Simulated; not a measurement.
# How long does PBE0 take for VSCl3?

VSCl3 has 5 atoms, and is taken here with a charge of −1 and with spin multiplicity 2. A run at the PBE0-D4/def2-TZVPD level (232 basis functions) needed 57 s, on 4 threads of an Arm Neoverse V2, building on an earlier run. Every run below took under a minute.

Neighbour distances: V–Cl 2.12 Å, V–S 1.97 Å. Single points, run with an electronic-structure code. Settings: def2-TZVPD (232 functions); unrestricted; no search from other starts; started from an earlier run. Each one ran with 4 threads of an Arm Neoverse V2.
- PBE-D4: 16 s; energy −2722.23151 hartree
- r²SCAN-D4: 38 s; energy −2723.03435 hartree
- PBE0-D4: 57 s; energy −2722.35611 hartree

No ratio to PBE-D4 is drawn for r²SCAN-D4 or PBE0-D4, because of a start from an earlier run. The highest filled level lies above zero in at least one run, where the extra charge is then held only by the finite basis.

The PBE0-D4 run was launched with `dft run in.yaml --threads 4 --pin off --events-out ev --progress --plain --max-ram 3916MiB`.

Each time is the wall time of a single run on a shared host, where other jobs can slow it. The program was a development build of December 2026, and later builds may differ in speed. Results belong to these settings; their convergence is not shown here.
